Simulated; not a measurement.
AsN at 18 levels of theory: results, times and hardware

AsN has 2 atoms, and is taken here as neutral and with spin multiplicity 1. A run at the CCSDTQ/cc-pVDZ level (41 basis functions) finished in 47 s, on 1 thread of an Arm Neoverse V1.

Neighbour distances: As–N 1.60 Å. The geometry need not be a minimum. Single points, run with an electronic-structure code.

Method          Basis                   Energy (hartree)  Correlation energy (hartree)  Wall time  Hardware                                              Notes
PBE             cc-pVDZ (41 functions)  −2290.15393       –                             0.99 s     1 thread, Arm Neoverse V1                             unrestricted
B97M-V          cc-pVDZ (41 functions)  −2290.11443       –                             3.8 s      1 thread, Arm Neoverse V1                             unrestricted
r²SCAN          cc-pVDZ (41 functions)  −2290.50305       –                             2.6 s      1 thread, Arm Neoverse V1                             unrestricted
HF              cc-pVDZ (41 functions)  −2288.57515       –                             1.1 s      1 thread, Arm Neoverse V1                             unrestricted
B3LYP           cc-pVDZ (41 functions)  −2290.58368       –                             1.2 s      1 thread, Arm Neoverse V1                             unrestricted
PBE0            cc-pVDZ (41 functions)  −2290.20341       –                             1.3 s      1 thread, Arm Neoverse V1                             unrestricted
ωB97M-V         cc-pVDZ (41 functions)  −2290.40569       –                             4.3 s      1 thread, Arm Neoverse V1                             unrestricted
B2PLYP          cc-pVDZ (41 functions)  −2290.08198       –                             3.2 s      1 thread, Arm Neoverse V1                             15 frozen orbitals; unrestricted
MP2             cc-pVDZ (41 functions)  −2288.80598       −0.23082                      3.0 s      1 thread, Arm Neoverse V1                             no frozen orbitals; unrestricted
RPA@PBE         cc-pVDZ (41 functions)  −2288.94915       −0.42540                      1.5 s      1 thread, Arm Neoverse V1                             15 frozen orbitals; unrestricted
SC-NEVPT2(2,2)  cc-pVDZ (41 functions)  −2288.83519       –                             1.5 s      1 thread, Intel Xeon Platinum 8581C (Emerald Rapids)  frozen core
CCSDT(Q)        cc-pVDZ (41 functions)  −2288.85898       −0.31065                      2.2 s      1 thread, Arm Neoverse V1                             15 frozen orbitals
CCSDTQ          cc-pVDZ (41 functions)  −2288.85830       −0.30997                      47 s       1 thread, Arm Neoverse V1                             15 frozen orbitals
full CI         STO-3G (23 functions)   −2263.13557       –                             0.27 s     1 thread, Arm Neoverse V1                             15 frozen orbitals

No ratio to PBE/cc-pVDZ is drawn for the higher levels, because of different hardware or settings or searches for a lower state. ⟨S²⟩ of the unrestricted determinant reaches 1.03, against 0.00 for a pure spin state.

Neighbour distances at the start: As–N 1.60 Å. Geometry optimisations, computed with an electronic-structure code.

Method     Basis                      Energy (hartree)  Correlation energy (hartree)  Dipole (D)  Wall time  Hardware                                                Notes
PBE-D4     def2-TZVPP (79 functions)  −2290.20590       –                             2.88        5.1 s      2 threads, Arm Neoverse N1
r²SCAN-D4  def2-TZVPP (79 functions)  −2290.55367       –                             2.92        8.6 s      2 threads, Arm Neoverse N1
B3LYP-D4   def2-TZVPP (79 functions)  −2290.63656       –                             3.09        4.8 s      2 threads, Arm Neoverse N1
B2PLYP     def2-TZVPP (79 functions)  −2290.19845       –                             –           20 s       2 threads, Arm Neoverse N1                              10 frozen orbitals
MP2        def2-TZVPP (79 functions)  −2289.08266       −0.49282                      –           30 s       1 thread, Intel Xeon at 2.5 GHz (Skylake/Cascade Lake)  10 frozen orbitals
CCSD(T)    cc-pV(T+d)Z                −2289.07631       −0.44003                      –           34 s       2 threads, Arm Neoverse V1                              10 frozen orbitals

No ratio to PBE-D4/def2-TZVPP is drawn for the higher levels, because of different hardware or settings or possibly different numbers of steps.

The CCSDTQ/cc-pVDZ run was launched with:
    dft run in.yaml --threads 1 --pin off --events-out ev --progress --plain --max-ram 2393MiB

Times are wall-clock times, each measured once on a shared host, where other jobs can slow it. The program was a development build of December 2026, and later builds may differ in speed. Unless noted, its times include a search for a lower state from other starts. Results belong to these settings; their convergence is not shown here.
